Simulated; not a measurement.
# The cost of calculations on C5H6N2Si

C5H6N2Si (SMILES C#Cc1cn[nH]c1[SiH3]) has 14 atoms, and is taken here as neutral and with spin multiplicity 1. A run at the CCSD(T)/def2-SVP level (146 basis functions) finished in 90 s, on 2 threads of an Intel Xeon at 2.5 GHz (Skylake/Cascade Lake). Every run below took under five minutes.

Neighbour distances include: Si–C 1.88 Å, N–N 1.34 Å, C–N 1.34 to 1.37 Å, C–C 1.23 to 1.43 Å. Single points, computed with an electronic-structure code. Each run used 2 threads of an Intel Xeon at 2.5 GHz (Skylake/Cascade Lake).

| Method | Basis | Energy (hartree) | Correlation energy (hartree) | Wall time | Notes |
| --- | --- | --- | --- | --- | --- |
| MP2 | def2-TZVPP (343 functions) | −591.98975 | −1.30415 | 56 s | 12 frozen orbitals |
| CCSD(T) | def2-SVP (146 functions) | −591.41016 | −1.16379 | 90 s | 12 frozen orbitals |

No cost ratio is given, since the runs differ in settings.

Another geometry was used too. Neighbour distances include: Si–C 1.87 Å, N–N 1.33 Å, C–N 1.32 to 1.35 Å, C–C 1.20 to 1.41 Å. Single point, run with an electronic-structure code. Settings: def2-SVP (146 functions); no search from other starts. r²SCAN-D4 took 6.3 s on 2 threads of an Intel Xeon at 2.5 GHz (Skylake/Cascade Lake). Result: energy −592.53335 hartree, HOMO–LUMO gap 4.62 eV.

The CCSD(T)/def2-SVP run was launched with `dft run input.yaml --threads 2 --pin off --max-ram 5220MiB --events-out events.jsonl --progress --plain --runs-dir runs`.

Times are wall-clock times, each measured once on a host shared with other jobs, which makes it rough. The times of the program are those of a development build of December 2026. Unless noted, its times include a search for a lower state from other starts. Results belong to these settings; their convergence is not shown here.
